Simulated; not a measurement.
# C2HGeLi: results and run times by method

C2HGeLi (SMILES [Li-]1[C]2=[CH][Ge+]12) has 5 atoms, and is taken here as neutral and with spin multiplicity 3, which need not be its ground state. A run at the PBE0/def2-TZVPD level (154 basis functions) took 19 s, on 1 thread of an Arm Neoverse V1. Every run below took under a minute.

Neighbour distances include: Ge–C 1.94 to 2.11 Å, Li–Ge 2.75 Å, C–C 1.33 Å, Li–C 1.87 Å. Single point, run with an electronic-structure code. Settings: def2-TZVPD (154 functions); unrestricted. PBE0 took 19 s on 1 thread of an Arm Neoverse V1. Result: energy −2160.86023 hartree.

Another geometry was used too. Neighbour distances include: Ge–C 1.91 to 2.17 Å, Li–Ge 2.62 Å, C–C 1.32 Å, Li–C 1.90 Å. Single point, computed with an electronic-structure code. Settings: def2-SVP (74 functions); unrestricted; no search from other starts. r²SCAN-D4 took 5.4 s on 1 thread of an Arm Neoverse V1. Result: energy −2160.83030 hartree.

The PBE0/def2-TZVPD run was launched with `dft run input.yaml --threads 1 --pin off --max-ram 2610MiB --events-out events.jsonl --progress --plain --runs-dir runs`.

Times are wall-clock times, each measured once on a host shared with other jobs, which makes it rough. The times of the program are those of a development build of December 2026. Unless noted, its times include a search for a lower state from other starts. Results belong to these settings; their convergence is not shown here.
